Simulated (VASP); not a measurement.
# Ta4GaTe4Se4 at 2 levels of theory: results, times and hardware

The system is a disordered cell of composition Ta4GaTe4Se4. A run at the r²SCAN level (13 atoms, 3×2×3 shifted k mesh) finished in 11 min in VASP, with 1 MPI rank on an AMD EPYC 9R14 (Zen 4).

Cell: 13 atoms, edges of 6.266, 7.871 and 6.874 Å, angles of 82.7°, 80.1° and 89.6°, 25.48 Å³ per atom. Single point with forces and stress, computed with VASP 6.6.1. Settings: plane waves to 520 eV with PAW (Ga_d, Se, Ta_pv, Te); a 3×2×2 k mesh; no spin polarisation. PBE took 5.5 min with 1 MPI rank on an Intel Xeon 6975P-C (Granite Rapids). Result: no gap, pressure −5.6 GPa, largest force 4.572 eV/Å.

The forces show that the atoms are well away from equilibrium.

Another structure of this composition: 13 atoms, edges of 6.043, 8.467 and 6.867 Å, angles of 91.1°, 86.5° and 90.7°, 26.97 Å³ per atom. Single point with forces, stress and fields on a grid, computed with VASP 6.6.1. Settings: plane waves to 440 eV with PAW (Ga_d, Se, Ta_pv, Te); a 3×2×3 shifted k mesh; no spin polarisation. r²SCAN took 11 min with 1 MPI rank on an AMD EPYC 9R14 (Zen 4). Result: no gap, pressure −8.7 GPa, largest force 3.128 eV/Å.

The forces show that the atoms are well away from equilibrium. The time of r²SCAN includes a first step with PBE, which took 2.9 min.

Each step of the r²SCAN run was launched with `mpirun -np 1 vasp_std > vasp.out`.

Each time is the wall time of a single run on a shared host, where other jobs can slow it. The 3×2×2 mesh is coarse, and a denser one would cost more. Results belong to these settings; their convergence is not shown here.
